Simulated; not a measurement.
# Timings for LiNO2: r²SCAN, CCSD(T) and more

LiNO2 (SMILES O=[N+]1[Li-][O]1) has 4 atoms, and is taken here as neutral and with spin multiplicity 1. A run at the CCSD(T)/def2-TZVPP level (112 basis functions) took 21 s, on 1 thread of an AMD EPYC (Zen 3).

Neighbour distances: N–O 1.20 to 1.28 Å, Li–O 1.76 Å, Li–N 1.87 Å. Single points, run with an electronic-structure code. Hardware for each run: 1 thread of an AMD EPYC (Zen 3).

| Method | Basis | Energy (hartree) | Correlation energy (hartree) | HOMO–LUMO gap (eV) | Dipole (D) | Wall time | Notes |
| --- | --- | --- | --- | --- | --- | --- | --- |
| PBE0 | def2-TZVPD (134 functions) | −212.53755 | – | 5.13 | 7.09 | 11 s | also forces |
| CCSD(T) | def2-TZVPP (112 functions) | −212.39677 | −0.74547 | – | – | 21 s | 3 frozen orbitals |

No cost ratio is given, since the runs differ in settings. A busy host probably lengthened the run of PBE0/def2-TZVPD.

Another geometry was used too. Neighbour distances: N–O 1.21 to 1.31 Å, Li–O 1.69 Å, Li–N 1.85 Å. Single point, computed with an electronic-structure code. Settings: def2-SVP (51 functions); no search from other starts. r²SCAN-D4 took 2.6 s on 1 thread of an AMD EPYC (Zen 3). Result: energy −212.41425 hartree.

The CCSD(T)/def2-TZVPP run was launched with `dft run input.yaml --threads 1 --pin off --max-ram 2610MiB --events-out events.jsonl --progress --plain --runs-dir runs`.

Times are wall-clock times, each measured once on a shared host, where other jobs can slow it. The times of the program are those of a development build of December 2026. Unless noted, its times include a search for a lower state from other starts. The results hold for the settings shown, and need not be converged.
